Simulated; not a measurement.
# What r²SCAN and CCSD(T) cost for CH3FSZn

CH3FSZn (SMILES F[CH2][Zn][SH]) has 7 atoms, and is taken here as neutral and with spin multiplicity 1. A run at the CCSD(T)/def2-TZVP level (165 basis functions) took 3.2 min, on 2 threads of an AMD EPYC (Zen 3). Every run below took under five minutes.

Neighbour distances include: Zn–S 2.20 Å, Zn–C 1.98 Å, C–F 1.39 Å, S–H 1.36 Å. Single points, run with an electronic-structure code. Each run used 2 threads of an AMD EPYC (Zen 3).

| Method | Basis | Energy (hartree) | Correlation energy (hartree) | HOMO–LUMO gap (eV) | Dipole (D) | Wall time | Notes |
| --- | --- | --- | --- | --- | --- | --- | --- |
| PBE0 | def2-TZVPD (201 functions) | −2316.89680 | – | 6.58 | 1.68 | 20 s | also forces |
| CCSD(T) | def2-TZVP (165 functions) | −2315.71071 | −1.24644 | – | – | 3.2 min | 12 frozen orbitals |

No ratio is drawn from the two times, since the runs differ in settings.

Another geometry was used too. Neighbour distances include: Zn–S 2.27 Å, Zn–C 2.05 Å, C–F 1.40 Å, S–H 1.33 Å. Single point, computed with an electronic-structure code. Settings: def2-SVP (92 functions); no search from other starts. r²SCAN-D4 took 3.0 s on 2 threads of an AMD EPYC (Zen 3). Result: energy −2316.73538 hartree.

The CCSD(T)/def2-TZVP run was launched with `dft run input.yaml --threads 2 --pin off --max-ram 4350MiB --events-out events.jsonl --progress --plain --runs-dir runs`.

Each time is the wall time of a single run on a shared host, where other jobs can slow it. The program was a development build of December 2026, and later builds may differ in speed. Unless noted, its times include a search for a lower state from other starts. The results hold for the settings shown, and need not be converged.
